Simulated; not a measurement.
The cost of calculations on C6H3FGe

C6H3FGe (SMILES C#CC#CC#[C][GeH2][F]) has 11 atoms, and is taken here as neutral and with spin multiplicity 1. A run at the CCSD(T)/def2-SVP level (145 basis functions) needed 92 s, on 2 threads of an Arm Neoverse V1. Every run below took under five minutes.

Neighbour distances include: Ge–F 1.74 Å, Ge–C 1.89 Å, C–C 1.22 to 1.36 Å, Ge–H 1.53 Å. Single points, run with an electronic-structure code. Hardware for each run: 2 threads of an Arm Neoverse V1.

Method   Basis                       Energy (hartree)  Correlation energy (hartree)  Wall time  Notes
MP2      def2-TZVPP (307 functions)  −2405.13710       −1.39428                      21 s       16 frozen orbitals
CCSD(T)  def2-SVP (145 functions)    −2404.31556       −1.22266                      92 s       16 frozen orbitals

No cost ratio is given, since the runs differ in settings.

Another geometry was used too. Neighbour distances include: Ge–F 1.74 Å, Ge–C 1.89 Å, C–C 1.21 to 1.35 Å, Ge–H 1.50 Å. Single point, run with an electronic-structure code. Settings: def2-SVP (145 functions); no search from other starts. r²SCAN-D4 took 3.6 s on 2 threads of an Arm Neoverse V1. Result: energy −2406.43733 hartree, HOMO–LUMO gap 3.67 eV.

The CCSD(T)/def2-SVP run was launched with:
    dft run input.yaml --threads 2 --pin off --max-ram 6090MiB --events-out events.jsonl --progress --plain --runs-dir runs

Times are wall-clock times, each measured once on a shared host, where other jobs can slow it. The times of the program are those of a development build of December 2026. Unless noted, its times include a search for a lower state from other starts. Results belong to these settings; their convergence is not shown here.
